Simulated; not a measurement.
# How long does r²SCAN take for LuCu2In?

The system is a crystal of composition LuCu2In. A relaxation of cell and atoms at the r²SCAN level (4 atoms, 12×12×12 k mesh) took 6.2 min, on 1 thread of an Arm Neoverse N1. Every run below took under ten minutes.

Starting cell: 4 atoms, space group Fm-3m, edges of 4.634 Å, angles of 60°, 17.60 Å³ per atom. Relaxations of cell and atoms, computed with an electronic-structure code. Settings: a 12×12×12 k mesh; no spin polarisation.

| Method | Basis | Relaxed volume (Å³/atom) | Gap (eV) | Wall time | Hardware |
| --- | --- | --- | --- | --- | --- |
| PBE | PAW, 420 eV | 17.70 | none | 61 s | 1 thread, Arm Neoverse V2 |
| r²SCAN | PAW, 500 eV | 17.10 | none | 6.2 min | 1 thread, Arm Neoverse N1 |

No ratio is drawn from the two times, since the runs differ in hardware and settings.

The r²SCAN run was launched with `dft run input.yaml --threads 1 --pin off --max-ram 2560MiB --backend cpu --events-out ev --progress --plain --runs-dir out`.

Each time is the wall time of a single run on a host shared with other jobs, which makes it rough. The program was a development build of December 2026, and later builds may differ in speed. Results belong to these settings; their convergence is not shown here.
